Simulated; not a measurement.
Timings for C2H8GeS: B97 and LC-ωPBE

C2H8GeS has 12 atoms, and is taken here with a charge of +1 and with spin multiplicity 2. A run at the LC-ωPBE/aug-pcseg-2 level (385 basis functions) took 30 s, on 4 threads of an Arm Neoverse V2. Every run below took under five minutes.

Neighbour distances include: Ge–S 2.23 Å, Ge–C 1.96 Å, C–C 1.52 Å, Ge–H 1.54 Å. Single point, run with an electronic-structure code. Settings: def2-TZVPD (246 functions); unrestricted. B97 took 63 s on 4 threads of an Arm Neoverse V2. Result: energy −2555.77808 hartree.

Another geometry was used too. Neighbour distances include: Ge–S 2.50 Å, Ge–C 2.19 Å, C–C 1.70 Å, Ge–H 1.72 to 1.73 Å. The geometry need not be a minimum. Single point, run with an electronic-structure code. Settings: aug-pcseg-2 (385 functions); restricted open-shell. LC-ωPBE took 30 s on 4 threads of an Arm Neoverse V2. Result: energy −2555.45568 hartree.

The LC-ωPBE/aug-pcseg-2 run was launched with:
    dft run in.yaml --threads 4 --pin off --events-out ev --progress --plain --max-ram 10444MiB

Each time is the wall time of a single run on a host shared with other jobs, which makes it rough. The program was a development build of December 2026, and later builds may differ in speed. Unless noted, its times include a search for a lower state from other starts. Results belong to these settings; their convergence is not shown here.
